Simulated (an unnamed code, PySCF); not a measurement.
What PBE cost for C3H6ClFSi

C3H6ClFSi (SMILES F[Si]1(Cl)CCC1) has 12 atoms, and is taken here as neutral and with spin multiplicity 1. A run at the CCSD(T)/def2-SVP level (122 basis functions) finished in the unnamed code.

Neighbour distances include: Si–Cl 2.06 Å, Si–F 1.62 Å, Si–C 1.87 Å, C–C 1.56 Å. NMR calculations, computed with PySCF 2.14.0 (with in-house routines). Settings: pcSseg-1 (146 functions); density fitting. Each run used 1 thread of an Arm Neoverse V1.

Method     Mean C shielding (ppm)  Mean H shielding (ppm)  HOMO–LUMO gap (eV)  Wall time
B97-D      153.8                   29.50                   7.02                20 s
PBE        154.5                   29.26                   6.87                22 s
B3LYP      154.7                   29.53                   8.70                14 s
CAM-B3LYP  159.5                   29.53                   11.61               23 s
PBE0       161.0                   29.40                   9.13                21 s

With matching settings and hardware, PBE0 took about as long as PBE.

Another geometry was used too. Neighbour distances include: Si–Cl 2.08 Å, Si–F 1.64 Å, Si–C 1.88 Å, C–C 1.57 Å. Single points, computed with the unnamed code. Each one ran with 2 threads of an Intel Xeon at 2.7 GHz.

Method   Basis                       Energy (hartree)  Correlation energy (hartree)  Notes
MP2      def2-TZVPP (292 functions)  −966.25782        −1.06491                      14 frozen orbitals
CCSD(T)  def2-SVP (122 functions)    −965.57581        −0.90613                      14 frozen orbitals

Another geometry was used too. Neighbour distances include: Si–Cl 2.00 Å, Si–F 1.62 Å, Si–C 1.90 Å, C–C 1.55 Å. Single point, computed with the unnamed code. Settings: def2-SVP (122 functions); no search from other starts. r²SCAN-D4 result: energy −967.00064 hartree.

The CCSD(T)/def2-SVP run was launched with:
    dft run input.yaml --threads 2 --pin off --max-ram 4350MiB --events-out events.jsonl --progress --plain --runs-dir runs

Each time is the wall time of a single run on a shared host, where other jobs can slow it. Results belong to these settings; their convergence is not shown here.
